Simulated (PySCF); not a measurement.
# C2H4O2Se at 2 levels of theory: results, times and hardware

C2H4O2Se (SMILES O=C(O)C[SeH]) has 9 atoms, and is taken here as neutral and with spin multiplicity 1. A TDDFT calculation at the PBE0/def2-SVPD level (159 basis functions) needed 18 s in PySCF, on 1 thread of an Arm Neoverse V1.

Neighbour distances include: C–Se 1.98 Å, C–O 1.20 to 1.33 Å, C–C 1.50 Å, Se–H 1.45 Å. TDDFT calculation with polarisability and fields on a grid, run with PySCF 2.14.0 (with in-house routines). Settings: def2-SVPD (159 functions); density fitting. PBE0 (6 singlets and 2 triplets) took 18 s on 1 thread of an Arm Neoverse V1. Result: lowest singlet excitation 4.40 eV, HOMO–LUMO gap 5.89 eV.

Another geometry was used too. Neighbour distances include: C–Se 1.96 Å, C–O 1.20 to 1.34 Å, C–C 1.50 Å, Se–H 1.47 Å. Single point, computed with PySCF 2.14.0 (with in-house routines). Settings: def2-TZVP (196 functions); density fitting; continuum solvent, cyclohexane. M06-2X took 15 s on 1 thread of an Arm Neoverse V1. Result: energy −2630.66425 hartree, HOMO–LUMO gap 8.18 eV, dipole 2.19 D.

Times are wall-clock times, each measured once on a host shared with other jobs, which makes it rough. Results belong to these settings; their convergence is not shown here.
